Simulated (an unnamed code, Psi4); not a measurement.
Timings for NbHO2F2: PBE, CCSD(T) and more

NbHO2F2 (SMILES [O]=[Nb]([OH])([F])[F]) has 6 atoms, and is taken here as neutral and with spin multiplicity 1. A run at the CCSD(T)/def2-TZVPP level (194 basis functions) finished in 4.6 min in the unnamed code, on 4 threads of an AMD EPYC.

Neighbour distances: Nb–F 1.87 Å, Nb–O 1.69 to 1.88 Å, O–H 0.96 Å. Single points, computed with the unnamed code. Each run used 4 threads of an AMD EPYC.

Method     Basis                         Energy (hartree)  Correlation energy (hartree)  HOMO–LUMO gap (eV)  Dipole (D)  Wall time  Notes
LDA        def2-TZVPP (194 functions)    −405.72859        –                             5.95                –           5.0 s      core potential
revPBE-D4  def2-TZVPP (194 functions)    −408.10994        –                             5.98                –           7.1 s      core potential
B97M-V     def2-TZVPP (194 functions)    −408.04579        –                             6.53                –           19 s       core potential
r²SCAN-D4  def2-TZVPP (194 functions)    −408.04470        –                             6.45                2.39        14 s       core potential; also forces
HSE06-D4   def2-TZVPP (194 functions)    −407.77526        –                             7.69                –           10 s       core potential
LC-ωPBE    def2-TZVPP (194 functions)    −407.96378        –                             13.74               –           8.6 s      core potential
PBE0-D4    def2-TZVPP (194 functions)    −407.79052        –                             8.48                –           10 s       core potential
PBE-QIDH   def2-TZVPP (194 functions)    −407.68524        –                             –                   –           19 s       4 frozen orbitals; core potential
MP2        x2c-TZVPPall (217 functions)  −4168.64565       −1.45715                      –                   –           54 s       18 frozen orbitals; also forces
RPA@PBE    def2-TZVPP (194 functions)    −407.96885        −2.10416                      –                   –           16 s       4 frozen orbitals; core potential
CCSD(T)    def2-TZVPP (194 functions)    −407.43848        −1.47814                      –                   –           4.6 min    4 frozen orbitals; core potential

With matching settings and hardware, RPA@PBE/def2-TZVPP took about 0.84 times as long as B97M-V/def2-TZVPP, and CCSD(T)/def2-TZVPP about 15 times. A ratio under one can come from fewer iterations or a quieter host. No ratio to B97M-V/def2-TZVPP is drawn for the other higher levels, because of different settings or possibly different loads on the hosts.

Neighbour distances: Nb–F 1.87 Å, Nb–O 1.69 to 1.88 Å, O–H 0.96 Å. Single points, computed with Psi4 1.11. Settings: density fitting; core potential. Each run used 2 threads of an AMD EPYC 9R45 (Zen 5).

Method     Basis                       Energy (hartree)  Correlation energy (hartree)  HOMO–LUMO gap (eV)  Dipole (D)  Notes
PBE-D4     def2-TZVPP (194 functions)  −407.85438        –                             5.97                2.34
r²SCAN-D4  def2-TZVPP (194 functions)  −408.04488        –                             6.45                2.39
ωB97M-V    def2-TZVPP (194 functions)  −407.97142        –                             13.02               2.38
MP2        def2-QZVPP (339 functions)  −407.56843        −1.58775                      –                   –           4 frozen orbitals; density fitting for correlation
CCSD(T)    def2-TZVPP (194 functions)  −407.43920        −1.47893                      –                   –           4 frozen orbitals; density fitting for correlation

No ratio to PBE-D4/def2-TZVPP is drawn for the higher levels, since the runs differ in settings.

The CCSD(T)/def2-TZVPP (unnamed code) run was launched with:
    dft run in.yaml --threads 4 --pin off --events-out ev --progress --plain --max-ram 10444MiB

Each time is the wall time of a single run on a host shared with other jobs, which makes it rough. The unnamed code was a development build of December 2026, and later builds may differ in speed. Unless noted, its times include a search for a lower state from other starts. The results hold for the settings shown, and need not be converged.
